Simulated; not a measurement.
# What r²SCAN and CCSD(T) cost for CHKOS

CHKOS (SMILES S[C+]1[O][K-]1) has 5 atoms, and is taken here as neutral and with spin multiplicity 1. A run at the CCSD(T)/def2-TZVPP level (151 basis functions) needed 54 s, on 1 thread of an Arm Neoverse V2.

Neighbour distances include: K–O 2.47 Å, K–C 2.58 Å, C–S 1.91 Å, C–O 1.23 Å. Single points, computed with an electronic-structure code. Each run used 1 thread of an Arm Neoverse V2.

| Method | Basis | Energy (hartree) | Correlation energy (hartree) | HOMO–LUMO gap (eV) | Dipole (D) | Wall time | Notes |
| --- | --- | --- | --- | --- | --- | --- | --- |
| PBE0 | def2-TZVPD (168 functions) | −1111.66795 | – | 3.01 | 10.76 | 7.5 s | also forces |
| CCSD(T) | def2-TZVPP (151 functions) | −1110.83432 | −0.78782 | – | – | 54 s | 12 frozen orbitals |

No cost ratio is given, since the runs differ in settings.

Another geometry was used too. Neighbour distances include: K–O 2.11 Å, K–C 2.54 Å, C–S 1.84 Å, C–O 1.22 Å. Single point, computed with an electronic-structure code. Settings: def2-SVP (75 functions); no search from other starts. r²SCAN-D4 took 2.7 s on 1 thread of an Arm Neoverse V2. Result: energy −1111.61498 hartree.

The CCSD(T)/def2-TZVPP run was launched with `dft run input.yaml --threads 1 --pin off --max-ram 2610MiB --events-out events.jsonl --progress --plain --runs-dir runs`.

Each time is the wall time of a single run on a shared host, where other jobs can slow it. The program was a development build of December 2026, and later builds may differ in speed. Unless noted, its times include a search for a lower state from other starts. The results hold for the settings shown, and need not be converged.
